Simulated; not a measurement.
The cost of calculations on Si48C46P

The system is a supercell of composition Si48C46P with a charge of +1 per cell. A run at the HSE06 level (95 atoms, 1×1×1 shifted k mesh) needed 50 s, on one NVIDIA H100 GPU and 2 threads of an AMD EPYC 7R13 (Zen 3). Every run below took under a minute.

Cell: 95 atoms, edges of 9.234, 10.663 and 10.076 Å, angles of 90°, 10.44 Å³ per atom. Single points with forces, populations and analysis of states, computed with an electronic-structure code. Settings: a 1×1×1 shifted k mesh; no spin polarisation; symmetry off. Each one ran with one NVIDIA H100 GPU and 2 threads of an AMD EPYC 7R13 (Zen 3).

Method  Basis        Gap (eV)  Largest force (eV/Å)  Wall time
r²SCAN  PAW, 500 eV  1.48      0.203                 10 s
HSE06   PAW, 420 eV  –         0.225                 50 s

No cost ratio is given, since the runs differ in settings. At one k point in this cell, the results of HSE06 may be off.

The HSE06 run was launched with:
    dft run in.yaml --threads 2 --pin off --max-ram 20900MiB --runs-dir r --events-out ev --progress --plain --backend cuda --devices 0, --max-vram 18GiB

Each time is the wall time of a single run on a host shared with other jobs, which makes it rough. Other jobs may have used the GPU too. The times of the program are those of a development build of December 2026. Gaps lie between the cell's highest filled and lowest empty level on the k mesh. The results hold for the settings shown, and need not be converged.
